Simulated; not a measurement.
# The cost of calculations on Ga8N8

Ga8N8 has 16 atoms, and is taken here with a charge of −1 and with spin multiplicity 2. A run at the PBE0-D4/def2-TZVP level (632 basis functions) took 30 s, on one NVIDIA H100 GPU and 2 threads of an AMD EPYC 7R13 (Zen 3). Every run below took under a minute.

Neighbour distances: Ga–Ga 2.74 to 2.87 Å, Ga–N 1.75 to 1.99 Å. Single points, run with an electronic-structure code. Settings: def2-TZVP (632 functions); unrestricted; no search from other starts; density fitting. Each one ran with one NVIDIA H100 GPU and 2 threads of an AMD EPYC 7R13 (Zen 3).
- PBE-D4 (started from an earlier run): 18 s; energy −15834.44194 hartree
- revPBE-D4 (started from an earlier run): 28 s; energy −15836.02283 hartree
- PBE0-D4: 30 s; energy −15834.66661 hartree

No ratio to PBE-D4 is drawn for PBE0-D4, since the runs differ in settings. A busy host probably lengthened the runs of revPBE-D4 and PBE0-D4.

The PBE0-D4 run was launched with `dft run in.yaml --threads 2 --pin off --events-out ev --progress --plain --max-ram 32768MiB --backend cuda --devices 0, --max-vram 18GiB`.

Times are wall-clock times, each measured once on a shared host, where other jobs can slow it. Other jobs may have used the GPU too. The program was a development build of December 2026, and later builds may differ in speed. The results hold for the settings shown, and need not be converged.
